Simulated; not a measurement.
# How long does B3LYP take for ZnPH4OCl?

ZnPH4OCl has 8 atoms, and is taken here as neutral and with spin multiplicity 1. A geometry optimisation at the B3LYP/def2-SVP level (101 basis functions) finished in 2.1 min, on 2 threads of an Arm Neoverse V1. Every run below took under five minutes.

Neighbour distances at the start: Zn–Cl 2.13 Å, Zn–P 2.29 Å, P–H 1.43 Å, O–H 0.97 to 0.99 Å. No bond of normal length joins ZnPH2Cl and H2O, which come within 2.62 Å. Geometry optimisation, run with an electronic-structure code. Settings: def2-SVP (101 functions). B3LYP took 2.1 min on 2 threads of an Arm Neoverse V1. Result: energy −2658.16986 hartree, dipole 4.03 D.

Neighbour distances at the start: Zn–Cl 2.12 Å, Zn–P 2.29 Å, P–H 1.44 Å, O–H 0.98 to 0.99 Å. No bond of normal length joins ZnPH2Cl and H2O, which come within 2.62 Å. Geometry optimisation, computed with an electronic-structure code. Settings: def2-SVP (101 functions). PBE-D4 took 50 s on 2 threads of an Arm Neoverse V1. Result: energy −2657.38262 hartree, dipole 2.89 D.

The B3LYP run was launched with `dft run input.yaml --threads 2 --pin off --max-ram 3072MiB --backend cpu --events-out ev --progress --plain --runs-dir out`.

Each time is the wall time of a single run on a shared host, where other jobs can slow it. The program was a development build of December 2026, and later builds may differ in speed. Unless noted, its times include a search for a lower state from other starts. Results belong to these settings; their convergence is not shown here.
